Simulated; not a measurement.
# What r²SCAN and HSE06 cost for Cd17Se16

The system is a supercell of composition Cd17Se16 with a charge of +2 per cell. A run at the HSE06 level (33 atoms, 1×1×1 shifted k mesh) took 39 s, on one NVIDIA H100 GPU and 5 threads of an AMD EPYC 7R13 (Zen 3).

Cell: 33 atoms, edges of 8.604, 8.604 and 14.042 Å, angles of 90°, 90° and 120°, 27.28 Å³ per atom. Single points with forces, populations and analysis of states, computed with an electronic-structure code. Settings: a 1×1×1 shifted k mesh; no spin polarisation; symmetry off.

| Method | Basis | Gap (eV) | Largest force (eV/Å) | Wall time | Hardware |
| --- | --- | --- | --- | --- | --- |
| r²SCAN | PAW, 500 eV | 2.24 | 0.075 | 58 s | 5 threads, AMD EPYC 7R13 (Zen 3) |
| HSE06 | PAW, 420 eV | – | 0.134 | 39 s | 1 × NVIDIA H100 + 5 threads, AMD EPYC 7R13 (Zen 3) |

No cost ratio is given, since the runs differ in hardware and settings. At one k point in this cell, the results of HSE06 may be off.

The HSE06 run was launched with `dft run in.yaml --threads 5 --pin off --max-ram 61750MiB --runs-dir r --events-out ev --progress --plain --backend cuda --devices 0, --max-vram 37GiB`.

Each time is the wall time of a single run on a host shared with other jobs, which makes it rough. Other jobs may have used the GPU too. The program was a development build of December 2026, and later builds may differ in speed. Gaps lie between the cell's highest filled and lowest empty level on the k mesh. The 1×1×1 mesh is coarse, and a denser one would cost more. Results belong to these settings; their convergence is not shown here.
